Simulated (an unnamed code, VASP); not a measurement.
# How long does r²SCAN take for NaReS2?

The system is a crystal of composition NaReS2. A run at the r²SCAN+U level (8 atoms, 6×6×3 k mesh) took 3.7 min in the unnamed code, on 8 threads of an Arm Neoverse N1.

Starting cell: 4 atoms, space group R-3m, edges of 3.481, 3.481 and 7.171 Å, angles of 76°, 90° and 60°, 18.05 Å³ per atom. Relaxation of cell and atoms, computed with VASP 6.6.1. Settings: plane waves to 600 eV with PAW (Na_pv, Re, S); a 7×7×7 k mesh; no spin polarisation; LDA. Result: relaxed volume 16.46 Å³/atom, no gap.

A busy host probably lengthened the run of LDA.

Another cell: 8 atoms, space group R-3m, edges of 6.963, 6.963 and 13.926 Å, angles of 30.4°, 19.20 Å³ per atom. Single point with forces, stress and populations, computed with the unnamed code. Settings: plane waves to 500 eV with PAW; a 6×6×3 k mesh; spin-polarised. r²SCAN+U (U = 3 eV on Re) took 3.7 min on 8 threads of an Arm Neoverse N1. Result: gap 1.51 eV, pressure −0.8 GPa, largest force 0.074 eV/Å.

The r²SCAN+U run was launched with `dft run input.yaml --threads 8 --pin off --max-ram 12288MiB --backend cpu --events-out ev --progress --plain --runs-dir out`.

Each time is the wall time of a single run on a host shared with other jobs, which makes it rough. The unnamed code was a development build of December 2026, and later builds may differ in speed. Gaps are read on the k mesh, which can miss the band edges. The results hold for the settings shown, and need not be converged.
